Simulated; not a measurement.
# C2H7Bi at 3 levels of theory: results, times and hardware

C2H7Bi has 10 atoms, and is taken here with a charge of −1 and with spin multiplicity 2. A run at the PBE0-D4/def2-TZVPD level (193 basis functions) took 11 s, on 4 threads of an Arm Neoverse V1, building on an earlier run. Every run below took under a minute.

Neighbour distances: C–Bi 2.28 Å, Bi–H 1.80 Å, C–H 1.10 Å. Single points, run with an electronic-structure code. Settings: def2-TZVPD (193 functions); unrestricted; no search from other starts; core potential; started from an earlier run. Each run used 4 threads of an Arm Neoverse V1.

| Method | Energy (hartree) | Wall time |
| --- | --- | --- |
| PBE-D4 | −294.95340 | 7.5 s |
| r²SCAN-D4 | −295.08290 | 19 s |
| PBE0-D4 | −294.93749 | 11 s |

No ratio to PBE-D4 is drawn for r²SCAN-D4 or PBE0-D4, because of a start from an earlier run. The highest filled level lies above zero in at least one run, where the extra charge is then held only by the finite basis.

The PBE0-D4 run was launched with `dft run in.yaml --threads 4 --pin off --events-out ev --progress --plain --max-ram 3916MiB`.

Times are wall-clock times, each measured once on a shared host, where other jobs can slow it. The program was a development build of December 2026, and later builds may differ in speed. The results hold for the settings shown, and need not be converged.
